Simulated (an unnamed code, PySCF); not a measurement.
The cost of calculations on C4H7

C4H7 (SMILES C[C+]1CC1) has 11 atoms, and is taken here with a charge of +1 and with spin multiplicity 1.

Neighbour distances: C–C 1.41 to 1.53 Å, C–H 1.08 to 1.10 Å. Single points, run with the unnamed code. Hardware for each run: 1 thread of an Intel Xeon Platinum 8488C (Sapphire Rapids).

Method     Basis                    Energy (hartree)  Wall time  Notes
r²SCAN-D4  def2-SVP (91 functions)  −156.05279        1.9 s      no search from other starts
HF         STO-3G (27 functions)    −153.37656        0.26 s

No ratio is drawn from the two times, since the runs differ in settings.

Neighbour distances: C–C 1.41 to 1.53 Å, C–H 1.08 to 1.10 Å. Single point, computed with PySCF 2.14.0 (with in-house routines). Settings: def2-TZVP (166 functions); density fitting; PBE0-D3(BJ). Result: energy −156.13441 hartree, HOMO–LUMO gap 6.02 eV.

The r²SCAN-D4/def2-SVP run was launched with:
    dft run input.yaml --threads 1 --pin off --max-ram 2610MiB --events-out events.jsonl --progress --plain --runs-dir runs

Each time is the wall time of a single run on a shared host, where other jobs can slow it. The unnamed code was a development build of December 2026, and later builds may differ in speed. Unless noted, its times include a search for a lower state from other starts. The results hold for the settings shown, and need not be converged.
